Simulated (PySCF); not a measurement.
The cost of calculations on ZnHBr

The system is ZnHBr in a periodic box. A run at the G₀W₀@PBE0 level (3 atoms, 1×1×1 k mesh) finished in 51 s in PySCF, on 2 threads of an Intel Xeon at 2.7 GHz, building on an earlier run. Every run below took under a minute.

Cell: 3 atoms, edges of 12.000, 11.000 and 11.000 Å, angles of 90°. Single points, computed with PySCF 2.14.0. Settings: Gaussian basis pob-tzvp-rev2 (all-electron); a 1×1×1 k mesh; no spin polarisation; integrals read from an earlier run. Each one ran with 2 threads of an Intel Xeon at 2.7 GHz.

Method     Gap (eV)  Correlation energy (eV/atom)  Wall time  Notes
RPA@PBE    –         −10.773                       44 s       14 frozen bands; time includes a second solve with a finite-size correction
G₀W₀@PBE0  12.90     –                             51 s       14 frozen bands

No cost ratio is given, because of a start from an earlier run. The 12.90 eV of G₀W₀@PBE0 is a quasiparticle gap; its starting point has 8.40 eV.

The G₀W₀@PBE0 run was launched with:
    OMP_NUM_THREADS=2 python -u run.py > log

Times are wall-clock times, each measured once on a shared host, where other jobs can slow it. Gaps lie between the cell's highest filled and lowest empty level on the k mesh. Results belong to these settings; their convergence is not shown here.
